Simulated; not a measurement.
The cost of calculations on Ru4

Ru4 has 4 atoms, and is taken here as neutral and with spin multiplicity 3, which need not be its ground state. A run at the RPA@PBE/def2-TZVP level (160 basis functions) took 35 s, on 4 threads of an Arm Neoverse V2, building on an earlier run.

Neighbour distances: Ru–Ru 2.28 to 2.85 Å. Single points, run with an electronic-structure code. Settings: def2-TZVP (160 functions); unrestricted; no search from other starts; core potential; started from an earlier run. Each one ran with 4 threads of an Arm Neoverse V2.

Method        Energy (hartree)  Correlation energy (hartree)  Wall time  Notes
PBE-D4        −379.69985        –                             20 s
revPBE-D4     −379.84271        –                             17 s
r²SCAN-D4     −379.69869        –                             1.7 min
CAM-B3LYP-D4  −379.24153        –                             36 s
HSE06-D4      −379.43655        –                             24 s
PBE0-D4       −379.43581        –                             24 s
B2PLYP        −378.95509        –                             56 s       no frozen orbitals
MP2           −378.04330        −1.74551                      27 s       no frozen orbitals
RPA@PBE       −378.76343        −2.90861                      35 s       no frozen orbitals

No ratio to PBE-D4 is drawn for the higher levels, because of a start from an earlier run. ⟨S²⟩ of the unrestricted determinant reaches 7.40, against 2.00 for a pure spin state.

The RPA@PBE run was launched with:
    dft run in.yaml --threads 4 --pin off --events-out ev --progress --plain --max-ram 3916MiB

Times are wall-clock times, each measured once on a shared host, where other jobs can slow it. The times of the program are those of a development build of December 2026. The results hold for the settings shown, and need not be converged.
